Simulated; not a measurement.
# How long does CCSDT(Q) take for GeN2?

GeN2 has 3 atoms, and is taken here with a charge of +1 and with spin multiplicity 2. A run at the CCSDT(Q)/cc-pVDZ level (55 basis functions) finished in 2.0 min, on 1 thread of an Arm Neoverse V1.

Neighbour distances: Ge–N 1.72 Å. Single points, run with an electronic-structure code. Settings: cc-pVDZ (55 functions); unrestricted. Each run used 1 thread of an Arm Neoverse V1.

| Method | Energy (hartree) | Correlation energy (hartree) | Wall time | Notes |
| --- | --- | --- | --- | --- |
| PBE | −2185.45229 | – | 15 s |  |
| B97M-V | −2185.47118 | – | 69 s |  |
| r²SCAN | −2185.81235 | – | 53 s |  |
| HF | −2183.70753 | – | 7.5 s |  |
| B3LYP | −2185.91680 | – | 15 s |  |
| PBE0 | −2185.48457 | – | 14 s |  |
| ωB97M-V | −2185.72051 | – | 45 s |  |
| B2PLYP | −2185.35899 | – | 15 s | 16 frozen orbitals |
| MP2 | −2183.97878 | −0.27123 | 5.5 s | 16 frozen orbitals; no search from other starts; also forces |
| RPA@PBE | −2184.20729 | −0.59890 | 20 s | 16 frozen orbitals |
| CCSD(T) | −2184.06197 | −0.35443 | 43 s | 16 frozen orbitals |
| CCSDT(Q) | −2184.07468 | −0.36713 | 2.0 min | 16 frozen orbitals |

No ratio to PBE is drawn for the higher levels, because of different settings or searches for a lower state. ⟨S²⟩ of the unrestricted determinant reaches 2.22, against 0.75 for a pure spin state. CCSDT(Q) lies 12.71 millihartree below CCSD(T). The T1 diagnostic reaches 0.090, so coupled cluster is less dependable here than usual.

The CCSDT(Q) run was launched with `dft run in.yaml --threads 1 --pin off --events-out ev --progress --plain --max-ram 2393MiB`.

Times are wall-clock times, each measured once on a host shared with other jobs, which makes it rough. The times of the program are those of a development build of December 2026. Unless noted, its times include a search for a lower state from other starts. Results belong to these settings; their convergence is not shown here.
